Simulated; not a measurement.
# The cost of calculations on La3ZnAlS7

The system is a periodic cell of composition La3ZnAlS7. A run at the r²SCAN level (24 atoms, 3×3×5 k mesh) finished in 3.9 min, on 1 thread of an AMD EPYC 7R43 (Zen 3). Every run below took under five minutes.

Cell: 24 atoms, space group P6_3, edges of 10.283, 10.283 and 5.989 Å, angles of 90°, 90° and 120°, 22.85 Å³ per atom. Single points with forces, stress, populations and field gradients, computed with an electronic-structure code. Settings: a 3×3×5 k mesh; no spin polarisation. Each one ran with 1 thread of an AMD EPYC 7R43 (Zen 3).

| Method | Basis | Gap (eV) | Pressure (GPa) | Largest force (eV/Å) | Wall time |
| --- | --- | --- | --- | --- | --- |
| PBE | PAW, 420 eV | 2.20 | 0.4 | 0.088 | 2.6 min |
| r²SCAN | PAW, 500 eV | 2.57 | −0.1 | 0.190 | 3.9 min |

No cost ratio is given, since the runs differ in settings.

The r²SCAN run was launched with `dft run input.yaml --threads 1 --pin off --max-ram 2560MiB --backend cpu --events-out ev --progress --plain --runs-dir out`.

Each time is the wall time of a single run on a shared host, where other jobs can slow it. The times of the program are those of a development build of December 2026. Gaps are read on the k mesh, which can miss the band edges. Results belong to these settings; their convergence is not shown here.
